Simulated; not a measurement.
# SrBeBr4 at 2 levels of theory: results, times and hardware

The system is a crystal of composition SrBeBr4. A relaxation of cell and atoms at the r²SCAN+rVV10 level (6 atoms, 4×4×6 k mesh) needed 1.7 min, on 2 threads of an Arm Neoverse V2. Every run below took under five minutes.

Starting cell: 6 atoms, space group Cmmm, edges of 6.509, 6.509 and 3.960 Å, angles of 90°, 90° and 91.2°, 27.96 Å³ per atom. Relaxation of cell and atoms, computed with an electronic-structure code. Settings: plane waves to 500 eV with PAW; a 4×4×6 k mesh; no spin polarisation. r²SCAN+rVV10 took 1.7 min on 2 threads of an Arm Neoverse V2. Result: relaxed volume 28.69 Å³/atom, gap 3.01 eV.

Starting cell: 6 atoms, space group P1, edges of 6.552, 6.533 and 3.959 Å, angles of 90.7°, 90.1° and 92.4°, 28.22 Å³ per atom. Relaxation of cell and atoms, computed with an electronic-structure code. Settings: plane waves to 420 eV with PAW; a 4×4×4 k mesh; no spin polarisation. PBEsol took 2.6 min on 2 threads of an Arm Neoverse V2. Result: relaxed volume 28.60 Å³/atom, gap 4.03 eV.

The r²SCAN+rVV10 run was launched with `dft run input.yaml --threads 2 --pin off --max-ram 2211MiB --backend cpu --events-out ev --progress --plain --runs-dir out`.

Times are wall-clock times, each measured once on a shared host, where other jobs can slow it. The times of the program are those of a development build of December 2026. Gaps are read on the k mesh, which can miss the band edges. Results belong to these settings; their convergence is not shown here.
